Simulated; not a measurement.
The cost of calculations on Hf2Se4

Hf2Se4 has 6 atoms, and is taken here with a charge of +1 and with spin multiplicity 2. A run at the RPA@PBE/def2-TZVP level (272 basis functions) finished in 38 s, on 4 threads of an Arm Neoverse V1, building on an earlier run. Every run below took under five minutes.

Neighbour distances: Hf–Hf 3.10 Å, Hf–Se 2.40 to 3.04 Å. Single points, computed with an electronic-structure code. Settings: def2-TZVP (272 functions); unrestricted; no search from other starts; core potential; started from an earlier run. Hardware for each run: 4 threads of an Arm Neoverse V1.

Method     Energy (hartree)  Correlation energy (hartree)  Wall time  Notes
BLYP-D4    −9702.39626       –                             18 s
PBE-D4     −9700.89139       –                             19 s       also forces
r²SCAN-D4  −9702.26926       –                             46 s
B3LYP-D4   −9702.42839       –                             39 s
BHLYP-D4   −9701.99385       –                             74 s
PBE0-D4    −9701.10600       –                             45 s
MP2        −9695.95272       −1.61555                      45 s       36 frozen orbitals
RPA@PBE    −9696.55268       −2.37342                      38 s       36 frozen orbitals

No ratio to PBE-D4 is drawn for the higher levels, since the runs differ in settings.

The RPA@PBE run was launched with:
    dft run in.yaml --threads 4 --pin off --events-out ev --progress --plain --max-ram 4787MiB

Times are wall-clock times, each measured once on a host shared with other jobs, which makes it rough. The program was a development build of December 2026, and later builds may differ in speed. Results belong to these settings; their convergence is not shown here.
